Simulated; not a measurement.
# The cost of calculations on Cd4O4

Cd4O4 has 8 atoms, and is taken here with a charge of −1 and with spin multiplicity 2. A run at the RPA@PBE/def2-SVPD level (228 basis functions) needed 52 s, on 4 threads of an Arm Neoverse N1, building on an earlier run. Every run below took under five minutes.

Neighbour distances: Cd–Cd 3.57 Å, Cd–O 2.01 to 2.32 Å, O–O 1.38 Å. Single points, computed with an electronic-structure code. Settings: unrestricted; no search from other starts; core potential; started from an earlier run. Hardware for each run: 4 threads of an Arm Neoverse N1.

| Method | Basis | Energy (hartree) | Correlation energy (hartree) | Wall time | Notes |
| --- | --- | --- | --- | --- | --- |
| LDA | def2-TZVPD (320 functions) | −968.80750 | – | 10 s |  |
| PBE-D4 | def2-TZVPD (320 functions) | −971.80847 | – | 23 s | also forces |
| r²SCAN-D4 | def2-TZVPD (320 functions) | −972.14030 | – | 47 s |  |
| HF | def2-TZVPD (320 functions) | −966.88302 | – | 72 s |  |
| PBE0-D4 | def2-TZVPD (320 functions) | −971.69337 | – | 49 s |  |
| B2PLYP | def2-TZVPD (320 functions) | −971.27923 | – | 88 s | 4 frozen orbitals |
| MP2 | def2-SVPD (228 functions) | −968.73227 | −2.35366 | 72 s | 4 frozen orbitals |
| RPA@PBE | def2-SVPD (228 functions) | −969.48723 | −3.29118 | 52 s | 4 frozen orbitals |

No ratio to PBE-D4/def2-TZVPD is drawn for the higher levels, since the runs differ in settings.

The RPA@PBE/def2-SVPD run was launched with `dft run in.yaml --threads 4 --pin off --events-out ev --progress --plain --max-ram 4787MiB`.

Each time is the wall time of a single run on a host shared with other jobs, which makes it rough. The program was a development build of December 2026, and later builds may differ in speed. The results hold for the settings shown, and need not be converged.
